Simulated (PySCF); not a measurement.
# C6H6ClN: results and run times by method

C6H6ClN (SMILES C=CCC(Cl)=CC#N) has 14 atoms, and is taken here as neutral and with spin multiplicity 1. An NMR calculation at the PBE0/pcSseg-1 level (173 basis functions) took 19 s in PySCF, on 1 thread of an Intel Xeon Platinum 8488C (Sapphire Rapids). Every run below took under a minute.

Neighbour distances: C–Cl 1.72 Å, C–N 1.16 Å, C–C 1.33 to 1.50 Å, C–H 1.09 to 1.10 Å. TDDFT calculation with polarisability, computed with PySCF 2.14.0 (with in-house routines). Settings: def2-SVPD (215 functions); density fitting; continuum solvent, benzene. CAM-B3LYP (6 singlets) took 41 s on 1 thread of an Intel Xeon Platinum 8488C (Sapphire Rapids). Result: lowest singlet excitation 5.64 eV, HOMO–LUMO gap 8.53 eV.

The geometry is the same as above. NMR calculation, run with PySCF 2.14.0 (with in-house routines). Settings: pcSseg-1 (173 functions); density fitting; continuum solvent, tetrahydrofuran. PBE0 took 19 s on 1 thread of an Intel Xeon Platinum 8488C (Sapphire Rapids). Result: mean C shielding 64.3 ppm, mean H shielding 26.30 ppm, HOMO–LUMO gap 6.18 eV.

Each time is the wall time of a single run on a shared host, where other jobs can slow it. The results hold for the settings shown, and need not be converged.
